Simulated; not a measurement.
# How long does r²SCAN take for CsGdS2?

The system is a crystal of composition CsGdS2. A relaxation of cell and atoms at the r²SCAN level (8 atoms, 6×6×2 k mesh) took 27 s, on 8 threads of an Intel Xeon Platinum 8488C (Sapphire Rapids).

Starting cell: 8 atoms, space group P6_3/mmc, edges of 4.129, 4.129 and 16.068 Å, angles of 90°, 90° and 120°, 29.65 Å³ per atom. Relaxations of cell and atoms, run with an electronic-structure code. Further output: populations. Settings: a 6×6×2 k mesh; spin-polarised.

| Method | Basis | Relaxed volume (Å³/atom) | Gap (eV) | Net moment (μB) | Wall time | Hardware | Notes |
| --- | --- | --- | --- | --- | --- | --- | --- |
| PBE+U | PAW, 420 eV | 30.02 | 2.02 | 14.00 | 12 s | 8 threads, Intel Xeon 6975P-C (Granite Rapids) | U = 6 eV on Gd |
| PBEsol+U | PAW, 420 eV | 28.57 | 1.80 | 14.00 | 11 s | 8 threads, Intel Xeon 6975P-C (Granite Rapids) | U = 6 eV on Gd |
| r²SCAN | PAW, 500 eV | 29.72 | 2.33 | 14.00 | 27 s | 8 threads, Intel Xeon Platinum 8488C (Sapphire Rapids) |  |

No ratio to PBE+U is drawn for r²SCAN, since the runs differ in hardware and settings.

The r²SCAN run was launched with `dft run input.yaml --threads 8 --pin off --max-ram 14336MiB --backend cpu --events-out ev --progress --plain --runs-dir out`.

Times are wall-clock times, each measured once on a host shared with other jobs, which makes it rough. The times of the program are those of a development build of December 2026. With spin, its times can include a search for a lower state. Gaps are read on the k mesh, which can miss the band edges. Some runs may not have reached the lowest state. The results hold for the settings shown, and need not be converged.
